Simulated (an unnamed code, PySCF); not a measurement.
# The cost of calculations on C5H4O2S

C5H4O2S (SMILES O=c1ccocc1S) has 12 atoms, and is taken here as neutral and with spin multiplicity 1.

Neighbour distances include: C–S 1.75 Å, C–O 1.21 to 1.35 Å, C–C 1.34 to 1.47 Å, S–H 1.34 Å. Single points, run with the unnamed code. Each one ran with 4 threads of an AMD EPYC 9R45 (Zen 5).

| Method | Basis | Energy (hartree) | Wall time | Notes |
| --- | --- | --- | --- | --- |
| r²SCAN-D4 | def2-SVP (136 functions) | −740.96038 | 0.54 s | no search from other starts |
| HF | STO-3G (48 functions) | −730.14443 | 0.10 s |  |

No ratio is drawn from the two times, since the runs differ in settings.

Another geometry was used too. Neighbour distances include: C–S 1.74 Å, C–O 1.22 to 1.34 Å, C–C 1.35 to 1.47 Å, S–H 1.35 Å. NMR calculation with field gradients and a triplet excitation, run with PySCF 2.14.0 (with in-house routines). Settings: 6-311G** (176 functions); density fitting; X3LYP. Result: mean C shielding 37.6 ppm, mean H shielding 25.00 ppm, HOMO–LUMO gap 4.93 eV.

The r²SCAN-D4/def2-SVP run was launched with `dft run input.yaml --threads 4 --pin off --max-ram 7830MiB --events-out events.jsonl --progress --plain --runs-dir runs`.

Times are wall-clock times, each measured once on a shared host, where other jobs can slow it. The times of the unnamed code are those of a development build of December 2026. Unless noted, its times include a search for a lower state from other starts. The results hold for the settings shown, and need not be converged.
